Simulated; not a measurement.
# What PBE and CCSD(T) cost for BSiNH4S

BSiNH4S has 8 atoms, and is taken here as neutral and with spin multiplicity 1. A run at the CCSD(T)/def2-TZVPP level (202 basis functions) finished in 70 s, on 2 threads of an Arm Neoverse V2. Every run below took under five minutes.

Neighbour distances include: B–S 1.77 Å, Si–N 1.71 Å, B–Si 2.04 Å, S–H 1.35 Å. Single points, computed with an electronic-structure code. Settings: def2-TZVPP (202 functions). Each run used 2 threads of an Arm Neoverse V2.

| Method | Energy (hartree) | Correlation energy (hartree) | HOMO–LUMO gap (eV) | Wall time | Notes |
| --- | --- | --- | --- | --- | --- |
| PBE-D4 | −769.32548 | – | – | 2.7 s |  |
| r²SCAN-D4 | −769.64340 | – | – | 5.5 s |  |
| B3LYP-D4 | −769.80477 | – | – | 3.4 s |  |
| PBE0-D4 | −769.39056 | – | 4.07 | 3.8 s |  |
| ωB97M-V | −769.67024 | – | – | 11 s |  |
| CCSD(T) | −768.65023 | −0.66873 | – | 70 s | 12 frozen orbitals |

At the same numerical settings on the same kind of machine, r²SCAN-D4 took about 2.0 times as long as PBE-D4, ωB97M-V about 4.1 times and CCSD(T) about 26 times.

The CCSD(T) run was launched with `dft run in.yaml --threads 2 --pin off --events-out ev --progress --plain --max-ram 4352MiB`.

Each time is the wall time of a single run on a shared host, where other jobs can slow it. The times of the program are those of a development build of December 2026. Unless noted, its times include a search for a lower state from other starts. Results belong to these settings; their convergence is not shown here.
